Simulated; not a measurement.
# CH6MgSi: results and run times by method

CH6MgSi has 9 atoms, and is taken here as neutral and with spin multiplicity 1. A run at the r²SCAN-D4/def2-SVP level (80 basis functions) took 3.9 s, on 1 thread of an Intel Xeon at 2.5 GHz (Skylake/Cascade Lake). Every run below took under ten seconds.

Neighbour distances: Mg–Si 2.64 Å, Si–C 1.76 Å, Mg–H 1.63 to 1.64 Å, C–H 1.08 Å. No bond of normal length joins CH4MgSi, H and H, which come within 0.81 Å. Single points, run with an electronic-structure code. Each run used 1 thread of an Intel Xeon at 2.5 GHz (Skylake/Cascade Lake).

| Method | Basis | Energy (hartree) | Wall time | Notes |
| --- | --- | --- | --- | --- |
| r²SCAN-D4 | def2-SVP (80 functions) | −530.82341 | 3.9 s | no search from other starts |
| HF | STO-3G (29 functions) | −523.34902 | 0.46 s |  |

No ratio is drawn from the two times, since the runs differ in settings.

The r²SCAN-D4/def2-SVP run was launched with `dft run input.yaml --threads 1 --pin off --max-ram 2610MiB --events-out events.jsonl --progress --plain --runs-dir runs`.

Each time is the wall time of a single run on a shared host, where other jobs can slow it. The program was a development build of December 2026, and later builds may differ in speed. Unless noted, its times include a search for a lower state from other starts. Results belong to these settings; their convergence is not shown here.
